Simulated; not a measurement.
Sn3Bi2 at 4 levels of theory: results, times and hardware

Sn3Bi2 has 5 atoms, and is taken here with a charge of +1 and with spin multiplicity 2. A run at the CCSD(T)/def2-SVP level (130 basis functions) finished in 1.8 min, on 4 threads of an Intel Xeon at 2.5 GHz, building on an earlier run. Every run below took under five minutes.

Neighbour distances: Bi–Bi 3.08 Å, Sn–Bi 3.04 to 3.17 Å, Sn–Sn 2.92 Å. Single points, computed with an electronic-structure code. Settings: unrestricted; no search from other starts; core potential. Each run used 4 threads of an Intel Xeon at 2.5 GHz.

Method     Basis                      Energy (hartree)  Correlation energy (hartree)  Wall time  Notes
PBE-D4     def2-TZVP (250 functions)  −1072.24503       –                             14 s       started from an earlier run
r²SCAN-D4  def2-TZVP (250 functions)  −1072.60458       –                             27 s       started from an earlier run
PBE0-D4    def2-TZVP (250 functions)  −1072.19829       –                             47 s
CCSD(T)    def2-SVP (130 functions)   −1067.65819       −0.56225                      1.8 min    20 frozen orbitals; started from an earlier run

No ratio to PBE-D4/def2-TZVP is drawn for r²SCAN-D4/def2-TZVP, PBE0-D4/def2-TZVP or CCSD(T)/def2-SVP, because of different settings or a start from an earlier run.

The CCSD(T)/def2-SVP run was launched with:
    dft run in.yaml --threads 4 --pin off --events-out ev --progress --plain --max-ram 4787MiB

Times are wall-clock times, each measured once on a shared host, where other jobs can slow it. The program was a development build of December 2026, and later builds may differ in speed. The results hold for the settings shown, and need not be converged.
